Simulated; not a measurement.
# C5H6ClNO: results and run times by method

C5H6ClNO (SMILES COc1cc[nH]c1Cl) has 14 atoms, and is taken here as neutral and with spin multiplicity 1. A run at the CCSD(T)/def2-SVP level (146 basis functions) finished in 73 s, on 2 threads of an Arm Neoverse V2. Every run below took under five minutes.

Neighbour distances include: C–Cl 1.72 Å, C–O 1.35 to 1.41 Å, C–N 1.37 to 1.38 Å, C–C 1.39 to 1.43 Å. Single points, run with an electronic-structure code. Each run used 2 threads of an Arm Neoverse V2.

| Method | Basis | Energy (hartree) | Correlation energy (hartree) | Wall time | Notes |
| --- | --- | --- | --- | --- | --- |
| MP2 | def2-TZVPP (343 functions) | −783.16729 | −1.43443 | 21 s | 12 frozen orbitals |
| CCSD(T) | def2-SVP (146 functions) | −782.44828 | −1.23906 | 73 s | 12 frozen orbitals |

No cost ratio is given, since the runs differ in settings.

Another geometry was used too. Neighbour distances include: C–Cl 1.71 Å, C–O 1.36 to 1.41 Å, C–N 1.36 to 1.37 Å, C–C 1.37 to 1.42 Å. Single point, run with an electronic-structure code. Settings: def2-SVP (146 functions); no search from other starts. r²SCAN-D4 took 4.2 s on 2 threads of an Arm Neoverse V2. Result: energy −783.69339 hartree, HOMO–LUMO gap 4.88 eV.

The CCSD(T)/def2-SVP run was launched with `dft run input.yaml --threads 2 --pin off --max-ram 5220MiB --events-out events.jsonl --progress --plain --runs-dir runs`.

Each time is the wall time of a single run on a shared host, where other jobs can slow it. The program was a development build of December 2026, and later builds may differ in speed. Unless noted, its times include a search for a lower state from other starts. Results belong to these settings; their convergence is not shown here.
